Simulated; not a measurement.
# The cost of calculations on C128H

The system is a supercell of composition C128H with a charge of −1 per cell. A run at the HSE06 level (129 atoms, 1×1×1 shifted k mesh) finished in 16 s, on one NVIDIA H100 GPU and 4 threads of an AMD EPYC 7R13 (Zen 3), building on an earlier run. Every run below took under a minute.

Cell: 129 atoms, edges of 10.102 Å, angles of 60°, 5.65 Å³ per atom. Single points with forces, computed with an electronic-structure code. Settings: no spin polarisation. Each one ran with one NVIDIA H100 GPU and 4 threads of an AMD EPYC 7R13 (Zen 3).

| Method | Basis | k mesh | Gap (eV) | Largest force (eV/Å) | Wall time | Notes |
| --- | --- | --- | --- | --- | --- | --- |
| PBE | PAW (an earlier set), 420 eV | 2×2×2 shifted | 1.21 | 0.375 | 6.0 s | started from an earlier run; also populations and analysis of states |
| r²SCAN | PAW (an earlier set), 500 eV | 2×2×2 shifted | 1.37 | 0.425 | 3.4 s |  |
| HSE06 | PAW (an earlier set), 420 eV | 1×1×1 shifted | 2.71 | 0.077 | 16 s | started from an earlier run; also populations and analysis of states |

No ratio to PBE is drawn for r²SCAN or HSE06, since the runs differ in settings.

Times are wall-clock times, each measured once on a host shared with other jobs, which makes it rough. Other jobs may have used the GPU too. The times of the program are those of a development build of December 2026. Gaps lie between the cell's highest filled and lowest empty level on the k mesh. The 1×1×1 mesh is coarse, and a denser one would cost more. Results belong to these settings; their convergence is not shown here.
